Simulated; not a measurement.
The cost of calculations on CH4NS

CH4NS (SMILES NC[S-]) has 7 atoms, and is taken here with a charge of −1 and with spin multiplicity 1. A run at the CCSD(T)/def2-TZVPPD level (193 basis functions) needed 14 s, on 2 threads of an Intel Xeon 6975P-C (Granite Rapids). Every run below took under a minute.

Neighbour distances: C–S 1.81 Å, C–N 1.47 Å, N–H 1.02 Å, C–H 1.10 Å. Single points, run with an electronic-structure code. Settings: def2-TZVPPD (193 functions). Hardware for each run: 2 threads of an Intel Xeon 6975P-C (Granite Rapids).

Method     Energy (hartree)  Correlation energy (hartree)  HOMO–LUMO gap (eV)  Wall time  Notes
PBE-D4     −493.24996        –                             –                   0.90 s
r²SCAN-D4  −493.45166        –                             –                   1.6 s
B3LYP-D4   −493.56752        –                             –                   1.4 s
PBE0-D4    −493.28709        –                             4.35                1.4 s
ωB97M-V    −493.46894        –                             –                   3.6 s
CCSD(T)    −492.87114        −0.64377                      –                   14 s       7 frozen orbitals

On like hardware and at like settings, ωB97M-V took about 2.2 times as long as r²SCAN-D4, and CCSD(T) about 8.2 times.

Neighbour distances at the start: C–S 1.80 Å, C–N 1.47 Å, N–H 1.02 Å, C–H 1.10 Å. Geometry optimisations, computed with an electronic-structure code.

Method     Basis                       Energy (hartree)  Wall time  Hardware
PBE-D4     6-31G* (57 functions)       −493.15334        9.7 s      1 thread, AMD EPYC 7R43 (Zen 3)
r²SCAN-D4  def2-SVPD (99 functions)    −493.21777        13 s       2 threads, Intel Xeon Platinum 8259CL (Cascade Lake)
PBE0-D4    def2-TZVPD (156 functions)  −493.28490        8.0 s      2 threads, Intel Xeon 6975P-C (Granite Rapids)

No ratio to PBE-D4/6-31G* is drawn for r²SCAN-D4/def2-SVPD or PBE0-D4/def2-TZVPD, since the runs differ in hardware and settings.

The CCSD(T)/def2-TZVPPD run was launched with:
    dft run in.yaml --threads 2 --pin off --events-out ev --progress --plain --max-ram 4352MiB

Each time is the wall time of a single run on a shared host, where other jobs can slow it. The program was a development build of December 2026, and later builds may differ in speed. Unless noted, its times include a search for a lower state from other starts. Results belong to these settings; their convergence is not shown here.
